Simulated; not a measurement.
# YAgSe2 at 4 levels of theory: results, times and hardware

The system is a crystal of composition YAgSe2. A run at the HSE06 level (8 atoms, 4×4×4 k mesh) took 4.5 min, on 4 threads of an Arm Neoverse V1. Every run below took under five minutes.

Cell: 8 atoms, space group I4_1/amd, edges of 7.263 Å, angles of 133.9°, 133.9° and 67.3°, 24.50 Å³ per atom. Single points with forces, stress and bands on a path, run with an electronic-structure code. Settings: no spin polarisation. Each run used 4 threads of an Arm Neoverse V1.
- PBE (plane waves to 420 eV with PAW; 6×6×6 mesh): 14 s; gap 0.39 eV, pressure 0.7 GPa, largest force 0.014 eV/Å
- r²SCAN (plane waves to 500 eV with PAW; 6×6×6 mesh): 19 s; gap 0.91 eV, pressure 0.0 GPa, largest force 0.000 eV/Å
- HSE06 (plane waves to 420 eV with PAW; 4×4×4 mesh): 4.5 min; gap 1.35 eV, pressure 0.1 GPa, largest force 0.060 eV/Å
- PBE0 (plane waves to 420 eV with PAW; 4×4×4 mesh): 4.6 min; gap 1.98 eV, pressure 0.0 GPa, largest force 0.059 eV/Å

No ratio to PBE is drawn for r²SCAN, HSE06 or PBE0, since the runs differ in settings.

Starting cell: 8 atoms, space group I4_1/amd, edges of 7.343 Å, angles of 134.3°, 134.3° and 66.6°, 24.92 Å³ per atom. Relaxation of cell and atoms, run with an electronic-structure code. Settings: plane waves to 500 eV with PAW; a 6×6×6 k mesh; no spin polarisation. r²SCAN took 89 s on 4 threads of an Arm Neoverse V1. Result: relaxed volume 24.50 Å³/atom, gap 0.91 eV.

The HSE06 run was launched with `dft run input.yaml --threads 4 --pin off --max-ram 5529MiB --backend cpu --events-out ev --progress --plain --runs-dir out`.

Each time is the wall time of a single run on a host shared with other jobs, which makes it rough. The times of the program are those of a development build of December 2026. Gaps are read on the k mesh, which can miss the band edges. Results belong to these settings; their convergence is not shown here.
